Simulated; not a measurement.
# What HF and r²SCAN cost for BSiTeF

BSiTeF (SMILES FB=[Si]=[Te]) has 4 atoms, and is taken here as neutral and with spin multiplicity 1. A run at the r²SCAN-D4/def2-SVP level (72 basis functions) finished in 3.3 s, on 1 thread of an Intel Xeon at 2.5 GHz (Skylake/Cascade Lake). Every run below took under ten seconds.

Neighbour distances: Si–Te 2.34 Å, B–Si 1.87 Å, B–F 1.32 Å. Single points, run with an electronic-structure code. Hardware for each run: 1 thread of an Intel Xeon at 2.5 GHz (Skylake/Cascade Lake).

| Method | Basis | Energy (hartree) | HOMO–LUMO gap (eV) | Wall time | Notes |
| --- | --- | --- | --- | --- | --- |
| r²SCAN-D4 | def2-SVP (72 functions) | −682.00033 | 0.47 | 3.3 s | no search from other starts; core potential |
| HF | STO-3G (46 functions) | −6955.06423 | – | 1.7 s |  |

No ratio is drawn from the two times, since the runs differ in settings.

The r²SCAN-D4/def2-SVP run was launched with `dft run input.yaml --threads 1 --pin off --max-ram 2610MiB --events-out events.jsonl --progress --plain --runs-dir runs`.

Times are wall-clock times, each measured once on a shared host, where other jobs can slow it. The times of the program are those of a development build of December 2026. Unless noted, its times include a search for a lower state from other starts. The results hold for the settings shown, and need not be converged.
